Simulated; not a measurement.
# Timings for C2H5BCl2O: LDA, CCSD(T) and more

C2H5BCl2O has 11 atoms, and is taken here as neutral and with spin multiplicity 1. A run at the CCSD(T)/def2-TZVPP level (278 basis functions) needed 3.8 min, on 4 threads of an AMD EPYC 7B13 (Zen 3).

Neighbour distances include: C–Cl 1.71 Å, B–Cl 1.95 Å, C–O 1.29 Å, B–C 1.58 Å. Single points, run with an electronic-structure code. Hardware for each run: 4 threads of an AMD EPYC 7B13 (Zen 3).

| Method | Basis | Energy (hartree) | Correlation energy (hartree) | HOMO–LUMO gap (eV) | Dipole (D) | Wall time | Notes |
| --- | --- | --- | --- | --- | --- | --- | --- |
| LDA | def2-TZVPP (278 functions) | −1095.27737 | – | 2.84 | – | 1.7 s |  |
| BLYP-D4 | def2-TZVPP (278 functions) | −1099.74813 | – | 2.98 | – | 2.5 s |  |
| B97M-V | def2-TZVPP (278 functions) | −1099.55083 | – | 3.57 | – | 8.0 s |  |
| r²SCAN-D4 | def2-TZVPP (278 functions) | −1099.64153 | – | 3.42 | 4.46 | 4.7 s | also forces |
| HSE06-D4 | def2-TZVPP (278 functions) | −1099.26677 | – | 4.44 | – | 3.9 s |  |
| PBE0-D4 | def2-TZVPP (278 functions) | −1099.29235 | – | 5.22 | – | 3.7 s |  |
| r²SCANh-D4 | def2-TZVPP (278 functions) | −1099.62842 | – | 4.25 | – | 6.0 s |  |
| PBE-QIDH | def2-TZVPP (278 functions) | −1099.08746 | – | – | – | 6.5 s | 14 frozen orbitals |
| MP2 | def2-QZVPP (518 functions) | −1098.46259 | −1.15418 | – | – | 26 s | 14 frozen orbitals |
| RPA@PBE | def2-TZVPP (278 functions) | −1098.94304 | −1.74449 | – | – | 6.0 s | 14 frozen orbitals |
| CCSD(T) | def2-TZVPP (278 functions) | −1098.44661 | −1.17171 | – | – | 3.8 min | 14 frozen orbitals |

At the same numerical settings on the same kind of machine, PBE-QIDH/def2-TZVPP took about 3.9 times as long as LDA/def2-TZVPP, RPA@PBE/def2-TZVPP about 3.6 times and CCSD(T)/def2-TZVPP about 140 times. No ratio to LDA/def2-TZVPP is drawn for r²SCAN-D4/def2-TZVPP or MP2/def2-QZVPP, since the runs differ in settings.

The CCSD(T)/def2-TZVPP run was launched with `dft run in.yaml --threads 4 --pin off --events-out ev --progress --plain --max-ram 10444MiB`.

Times are wall-clock times, each measured once on a shared host, where other jobs can slow it. The times of the program are those of a development build of December 2026. Unless noted, its times include a search for a lower state from other starts. The results hold for the settings shown, and need not be converged.
